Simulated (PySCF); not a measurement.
# What revPBE and TPSSh cost for CeH4O2

CeH4O2 has 7 atoms, and is taken here with a charge of +3 and with spin multiplicity 1. A run at the TPSSh level (81 basis functions) needed 4.1 s in PySCF, on 2 threads of an Intel Xeon 6975P-C (Granite Rapids), building on an earlier run. Every run below took under ten seconds.

Neighbour distances: Ce–O 2.35 Å, O–H 1.00 Å. Single points with forces, computed with PySCF 2.14.0. Settings: Ce lcecp-1-SVP with ECP47, O def2-SVP, H def2-SVP (81 functions); density fitting; one f electron in the core, outside the multiplicity; started from an earlier run. Each one ran with 2 threads of an Intel Xeon 6975P-C (Granite Rapids).

| Method | Energy (hartree) | HOMO–LUMO gap (eV) | Wall time |
| --- | --- | --- | --- |
| revPBE | −183.81047 | 4.94 | 3.4 s |
| M06-L | −183.80935 | 5.78 | 4.5 s |
| HF | −182.68906 | 15.77 | 1.1 s |
| TPSSh | −183.81849 | 6.25 | 4.1 s |

No ratio to revPBE is drawn for M06-L or TPSSh, because of a start from an earlier run.

The TPSSh run was launched with `OMP_NUM_THREADS=2 python run.py`.

Each time is the wall time of a single run on a host shared with other jobs, which makes it rough. Results belong to these settings; their convergence is not shown here.
